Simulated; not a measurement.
# The cost of calculations on Si3NH7F4

Si3NH7F4 has 15 atoms, and is taken here as neutral and with spin multiplicity 1. A run at the CCSD(T)/def2-TZVPP level (379 basis functions) took 17 s, on one NVIDIA H100 GPU and 2 threads of an AMD EPYC 7R13 (Zen 3).

Neighbour distances: Si–F 1.56 to 1.57 Å, Si–N 1.73 to 1.74 Å, Si–H 1.48 to 1.49 Å, N–H 1.01 Å. No bond of normal length joins SiF4 and Si2NH7, which come within 2.79 Å. Single points, computed with an electronic-structure code.

| Method | Basis | Energy (hartree) | Correlation energy (hartree) | HOMO–LUMO gap (eV) | Wall time | Hardware | Notes |
| --- | --- | --- | --- | --- | --- | --- | --- |
| BLYP-D4 | def2-TZVPP (379 functions) | −1327.32626 | – | – | 3.7 s | 1 × NVIDIA H100 + 2 threads, AMD EPYC 7R13 (Zen 3) |  |
| PBE-D4 | def2-TZVPP (379 functions) | −1326.46095 | – | – | 3.7 s | 1 × NVIDIA H100 + 2 threads, AMD EPYC 7R13 (Zen 3) |  |
| B97M-V | def2-TZVPP (379 functions) | −1326.99521 | – | – | 4.9 s | 1 × NVIDIA H100 + 2 threads, AMD EPYC 7R13 (Zen 3) |  |
| r²SCAN-D4 | def2-TZVPP (379 functions) | −1327.10142 | – | – | 3.8 s | 1 × NVIDIA H100 + 2 threads, AMD EPYC 7R13 (Zen 3) |  |
| HF | STO-3G (59 functions) | −1306.89348 | – | – | 0.86 s | 2 threads, AMD EPYC 7R13 (Zen 3) |  |
| B3LYP-D4 | def2-TZVPP (379 functions) | −1327.45821 | – | – | 2.5 s | 1 × NVIDIA H100 + 2 threads, AMD EPYC 7R13 (Zen 3) |  |
| PBE0-D4 | def2-TZVPP (379 functions) | −1326.55781 | – | 7.54 | 4.5 s | 1 × NVIDIA H100 + 2 threads, AMD EPYC 7R13 (Zen 3) |  |
| ωB97M-V | def2-TZVPP (379 functions) | −1327.18598 | – | – | 4.4 s | 1 × NVIDIA H100 + 2 threads, AMD EPYC 7R13 (Zen 3) |  |
| PBE-QIDH | def2-TZVPP (379 functions) | −1326.25507 | – | – | 4.0 s | 1 × NVIDIA H100 + 2 threads, AMD EPYC 7R13 (Zen 3) | 20 frozen orbitals |
| MP2 | def2-QZVPP (705 functions) | −1325.43461 | −1.72161 | – | 6.0 s | 1 × NVIDIA H100 + 2 threads, AMD EPYC 7R13 (Zen 3) | 20 frozen orbitals |
| RPA@PBE | def2-TZVPP (379 functions) | −1326.05709 | −2.50759 | – | 4.4 s | 1 × NVIDIA H100 + 2 threads, AMD EPYC 7R13 (Zen 3) | 20 frozen orbitals |
| CCSD(T) | def2-TZVPP (379 functions) | −1325.33971 | −1.67785 | – | 17 s | 1 × NVIDIA H100 + 2 threads, AMD EPYC 7R13 (Zen 3) | 20 frozen orbitals |

No ratio to PBE-D4/def2-TZVPP is drawn for the higher levels, because of different settings or a GPU on a shared host.

The CCSD(T)/def2-TZVPP run was launched with `dft run in.yaml --threads 2 --pin off --events-out ev --progress --plain --max-ram 20480MiB --backend cuda --devices 0, --max-vram 18GiB`.

Times are wall-clock times, each measured once on a host shared with other jobs, which makes it rough. Other jobs may have used the GPU too. The program was a development build of December 2026, and later builds may differ in speed. Unless noted, its times include a search for a lower state from other starts. The results hold for the settings shown, and need not be converged.
